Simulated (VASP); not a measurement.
# WBAsTe2: results and run times by method

The system is an interface cell of composition WBAsTe2. A run at the HSE06 level (5 atoms, 6×6×1 k mesh) took 34 min in VASP, with 1 MPI rank on an AMD EPYC (Zen 5).

Cell: 5 atoms, edges of 3.411, 3.411 and 21.840 Å, angles of 90°, 90° and 120°. Single points with forces and stress, computed with VASP 6.6.1. Settings: plane waves to 420 eV with PAW (As, B, Te, W_sv); no spin polarisation.
- PBEsol (12×12×1 mesh): 2.6 min with 1 MPI rank on an Intel Xeon Platinum 8481C (Sapphire Rapids); gap 0.12 eV, largest force 0.111 eV/Å
- HSE06 (6×6×1 mesh): 34 min with 1 MPI rank on an AMD EPYC (Zen 5); gap 0.37 eV, largest force 0.318 eV/Å

No cost ratio is given, since the runs differ in hardware and settings. The time of HSE06 includes a first step with PBE, which took 36 s.

Each step of the HSE06 run was launched with `mpirun -np 1 vasp_std > vasp.out`.

Each time is the wall time of a single run on a host shared with other jobs, which makes it rough. Gaps lie between the cell's highest filled and lowest empty level on the k mesh. The results hold for the settings shown, and need not be converged.
